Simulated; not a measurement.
# BSiNH4F: results and run times by method

BSiNH4F (SMILES FB[NH+]=[SiH2]) has 8 atoms, and is taken here with a charge of +1 and with spin multiplicity 3, which need not be its ground state. A run at the PBE0/def2-TZVPD level (193 basis functions) finished in 11 s, on 2 threads of an Arm Neoverse V2.

Neighbour distances include: Si–N 1.67 Å, B–F 1.31 Å, B–N 1.48 Å, Si–H 1.46 to 1.47 Å. Single point, computed with an electronic-structure code. Settings: def2-TZVPD (193 functions); unrestricted. PBE0 took 11 s on 2 threads of an Arm Neoverse V2. Result: energy −470.73467 hartree.

Another geometry was used too. Neighbour distances include: Si–N 1.69 Å, B–F 1.31 Å, B–N 1.45 Å, Si–H 1.45 Å. Single point, computed with an electronic-structure code. Settings: def2-SVP (80 functions); unrestricted; no search from other starts. r²SCAN-D4 took 2.8 s on 2 threads of an Arm Neoverse V2. Result: energy −470.62755 hartree.

The PBE0/def2-TZVPD run was launched with `dft run input.yaml --threads 2 --pin off --max-ram 4350MiB --events-out events.jsonl --progress --plain --runs-dir runs`.

Each time is the wall time of a single run on a host shared with other jobs, which makes it rough. The times of the program are those of a development build of December 2026. Unless noted, its times include a search for a lower state from other starts. The results hold for the settings shown, and need not be converged.
